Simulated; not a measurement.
# Timings for Nb2H: PBE, r²SCAN and more

The system is a crystal of composition Nb2H. A run at the r²SCAN level (3 atoms, 16×16×10 k mesh) finished in 2.8 min, on 1 thread of an Arm Neoverse V2. Every run below took under five minutes.

Cell: 3 atoms, space group C222, edges of 2.947, 2.947 and 4.814 Å, angles of 90°, 90° and 109.7°, 13.12 Å³ per atom. Single points with forces, stress, bands on a path, DOS, Bader charges and populations, computed with an electronic-structure code. Settings: a 16×16×10 k mesh; no spin polarisation. Hardware for each run: 1 thread of an Arm Neoverse V2.
- PBE (plane waves to 420 eV with PAW; also fields on a grid): 99 s; no gap, pressure 0.0 GPa, largest force 0.002 eV/Å
- PBEsol (plane waves to 420 eV with PAW; also fields on a grid): 90 s; no gap, pressure −5.6 GPa, largest force 0.019 eV/Å
- r²SCAN (plane waves to 500 eV with PAW): 2.8 min; no gap, pressure −1.0 GPa, largest force 0.021 eV/Å

No ratio to PBE is drawn for r²SCAN, since the runs differ in settings.

The r²SCAN run was launched with `dft run input.yaml --threads 1 --pin off --max-ram 2560MiB --backend cpu --events-out ev --progress --plain --runs-dir out`.

Each time is the wall time of a single run on a shared host, where other jobs can slow it. The program was a development build of December 2026, and later builds may differ in speed. Results belong to these settings; their convergence is not shown here.
